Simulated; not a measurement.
Timings for CH6BN: PBE and B3LYP

CH6BN has 9 atoms, and is taken here as neutral and with spin multiplicity 1. A geometry optimisation at the B3LYP-D4/6-31G* level (57 basis functions) needed 34 s, on 1 thread of an Arm Neoverse V1. Every run below took under a minute.

Neighbour distances at the start: B–N 1.39 Å, N–H 1.01 to 1.02 Å, C–H 1.09 to 1.10 Å. No bond of normal length joins BNH2 and CH4, which come within 2.29 Å. Geometry optimisation, computed with an electronic-structure code. Settings: 6-31G* (57 functions). B3LYP-D4 took 34 s on 1 thread of an Arm Neoverse V1. Result: energy −121.25467 hartree, dipole 3.54 D.

Neighbour distances at the start: B–N 1.39 Å, N–H 1.02 to 1.03 Å, C–H 1.11 Å. No bond of normal length joins BNH2 and CH4, which come within 2.38 Å. Geometry optimisation, run with an electronic-structure code. Settings: def2-SVP (72 functions). PBE-D4 took 13 s on 1 thread of an AMD EPYC 9R45 (Zen 5). Result: energy −120.98003 hartree, dipole 4.00 D.

The B3LYP-D4/6-31G* run was launched with:
    dft run input.yaml --threads 1 --pin off --max-ram 2048MiB --backend cpu --events-out ev --progress --plain --runs-dir out

Times are wall-clock times, each measured once on a host shared with other jobs, which makes it rough. The program was a development build of December 2026, and later builds may differ in speed. Unless noted, its times include a search for a lower state from other starts. Results belong to these settings; their convergence is not shown here.
